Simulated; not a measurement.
# BGeH4Cl at 11 levels of theory: results, times and hardware

BGeH4Cl (SMILES [BH2][GeH2][Cl]) has 7 atoms, and is taken here as neutral and with spin multiplicity 1. A run at the CCSD(T)/def2-TZVPP level (177 basis functions) finished in 52 s, on 2 threads of an Arm Neoverse V1. Every run below took under a minute.

Neighbour distances: Ge–Cl 2.17 Å, B–Ge 2.05 Å, Ge–H 1.54 Å, B–H 1.19 Å. Single points, computed with an electronic-structure code. Each one ran with 2 threads of an Arm Neoverse V1.

| Method | Basis | Energy (hartree) | Correlation energy (hartree) | HOMO–LUMO gap (eV) | Dipole (D) | Wall time | Notes |
| --- | --- | --- | --- | --- | --- | --- | --- |
| BLYP-D4 | def2-TZVPP (177 functions) | −2564.51671 | – | 3.12 | – | 2.0 s |  |
| revPBE-D4 | def2-TZVPP (177 functions) | −2564.23576 | – | 3.17 | – | 2.0 s |  |
| B97M-V | def2-TZVPP (177 functions) | −2563.98367 | – | 3.76 | – | 8.5 s |  |
| r²SCAN-D4 | def2-TZVPP (177 functions) | −2564.41802 | – | 3.76 | 2.37 | 4.9 s | also forces |
| HSE06-D4 | def2-TZVPP (177 functions) | −2564.01728 | – | 4.61 | – | 3.4 s |  |
| LC-ωPBE | def2-TZVPP (177 functions) | −2564.05950 | – | 10.44 | – | 2.7 s |  |
| PBE0-D4 | def2-TZVPP (177 functions) | −2564.02719 | – | 5.39 | – | 3.1 s |  |
| B2PLYP | def2-TZVPP (177 functions) | −2563.94832 | – | – | – | 4.9 s | 15 frozen orbitals |
| MP2 | def2-QZVPP (336 functions) | −2562.80291 | −0.83516 | – | – | 17 s | 15 frozen orbitals |
| RPA@PBE | def2-TZVPP (177 functions) | −2562.79295 | −0.93076 | – | – | 4.2 s | 15 frozen orbitals |
| CCSD(T) | def2-TZVPP (177 functions) | −2562.51967 | −0.60797 | – | – | 52 s | 15 frozen orbitals |

At the same numerical settings on the same kind of machine, B2PLYP/def2-TZVPP took about 2.4 times as long as BLYP-D4/def2-TZVPP, RPA@PBE/def2-TZVPP about 2.1 times and CCSD(T)/def2-TZVPP about 25 times. No ratio to BLYP-D4/def2-TZVPP is drawn for r²SCAN-D4/def2-TZVPP or MP2/def2-QZVPP, since the runs differ in settings.

The CCSD(T)/def2-TZVPP run was launched with `dft run in.yaml --threads 2 --pin off --events-out ev --progress --plain --max-ram 4352MiB`.

Times are wall-clock times, each measured once on a host shared with other jobs, which makes it rough. The program was a development build of December 2026, and later builds may differ in speed. Unless noted, its times include a search for a lower state from other starts. The results hold for the settings shown, and need not be converged.
